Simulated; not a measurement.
# How long does r²SCAN take for ThB4?

The system is a crystal of composition ThB4. A run at the r²SCAN level (20 atoms, 5×5×8 k mesh) took 1.8 min, on 1 thread of an Arm Neoverse V1. Every run below took under five minutes.

Cell: 20 atoms, space group P4/mbm, edges of 7.256, 7.256 and 4.113 Å, angles of 90°, 10.83 Å³ per atom. Single points with forces, stress and field gradients, computed with an electronic-structure code. Settings: a 5×5×8 k mesh; no spin polarisation. Each one ran with 1 thread of an Arm Neoverse V1.

| Method | Basis | Gap (eV) | Pressure (GPa) | Largest force (eV/Å) | Wall time | Notes |
| --- | --- | --- | --- | --- | --- | --- |
| PBE | PAW with unfrozen cores, 380 eV | none | 0.1 | 0.018 | 2.2 min |  |
| r²SCAN | PAW, 500 eV | none | 0.6 | 0.097 | 1.8 min | also populations and fields on a grid |

No cost ratio is given, since the runs differ in settings.

The r²SCAN run was launched with `dft run input.yaml --threads 1 --pin off --max-ram 3072MiB --backend cpu --events-out ev --progress --plain --runs-dir out`.

Each time is the wall time of a single run on a host shared with other jobs, which makes it rough. The times of the program are those of a development build of December 2026. The results hold for the settings shown, and need not be converged.
